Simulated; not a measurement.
# What r²SCAN and CCSD(T) cost for C4H3BrFN

C4H3BrFN (SMILES Fc1cc[nH]c1Br) has 10 atoms, and is taken here as neutral and with spin multiplicity 1. A run at the CCSD(T)/def2-SVP level (131 basis functions) needed 39 s, on 2 threads of an Arm Neoverse V2.

Neighbour distances include: C–Br 1.87 Å, C–F 1.33 Å, C–N 1.37 to 1.38 Å, C–C 1.38 to 1.42 Å. Single points, run with an electronic-structure code. Hardware for each run: 2 threads of an Arm Neoverse V2.
- MP2 (def2-TZVPP, 276 functions; 15 frozen orbitals): 11 s; energy −2880.95879 hartree, correlation energy −1.35530 hartree
- CCSD(T) (def2-SVP, 131 functions; 15 frozen orbitals): 39 s; energy −2880.08988 hartree, correlation energy −1.15840 hartree

No ratio is drawn from the two times, since the runs differ in settings.

Another geometry was used too. Neighbour distances include: C–Br 1.88 Å, C–F 1.34 Å, C–N 1.36 Å, C–C 1.37 to 1.41 Å. Single point, computed with an electronic-structure code. Settings: def2-SVP (131 functions); no search from other starts. r²SCAN-D4 took 2.8 s on 2 threads of an Arm Neoverse V2. Result: energy −2882.24612 hartree, HOMO–LUMO gap 4.70 eV.

The CCSD(T)/def2-SVP run was launched with `dft run input.yaml --threads 2 --pin off --max-ram 5220MiB --events-out events.jsonl --progress --plain --runs-dir runs`.

Times are wall-clock times, each measured once on a shared host, where other jobs can slow it. The times of the program are those of a development build of December 2026. Unless noted, its times include a search for a lower state from other starts. The results hold for the settings shown, and need not be converged.
